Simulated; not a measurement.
# C10H10Cl2MoN at 6 levels of theory: results, times and hardware

C10H10Cl2MoN has 24 atoms, and is taken here with a charge of −1 and with spin multiplicity 3, which need not be its ground state. A run at the B2PLYP/def2-TZVP level (515 basis functions) took 8.5 s, on one NVIDIA H100 GPU and 2 threads of an AMD EPYC 7R13 (Zen 3), building on an earlier run. Every run below took under a minute.

Neighbour distances include: Mo–Cl 2.38 Å, Mo–N 2.19 Å, Mo–C 2.33 to 2.35 Å, C–N 1.35 Å. Single points, computed with an electronic-structure code. Settings: def2-TZVP (515 functions); unrestricted; no search from other starts; density fitting; core potential. Hardware for each run: one NVIDIA H100 GPU and 2 threads of an AMD EPYC 7R13 (Zen 3).

| Method | Energy (hartree) | Wall time | Notes |
| --- | --- | --- | --- |
| PBE-D4 | −1429.93356 | 12 s | started from an earlier run |
| r²SCAN-D4 | −1430.55023 | 16 s | started from an earlier run |
| CAM-B3LYP-D4 | −1430.55767 | 13 s | started from an earlier run |
| HSE06-D4 | −1429.95515 | 14 s | started from an earlier run |
| PBE0-D4 | −1429.99742 | 13 s |  |
| B2PLYP | −1430.02641 | 8.5 s | 21 frozen orbitals; started from an earlier run |

No ratio to PBE-D4 is drawn for the higher levels, because of different settings or a start from an earlier run. The highest filled level lies above zero in at least one run, where the extra charge is then held only by the finite basis. ⟨S²⟩ of the unrestricted determinant reaches 2.73, against 2.00 for a pure spin state.

The B2PLYP run was launched with `dft run in.yaml --threads 2 --pin off --events-out ev --progress --plain --max-ram 32768MiB --backend cuda --devices 0, --max-vram 18GiB`.

Times are wall-clock times, each measured once on a host shared with other jobs, which makes it rough. Other jobs may have used the GPU too. The program was a development build of December 2026, and later builds may differ in speed. The results hold for the settings shown, and need not be converged.
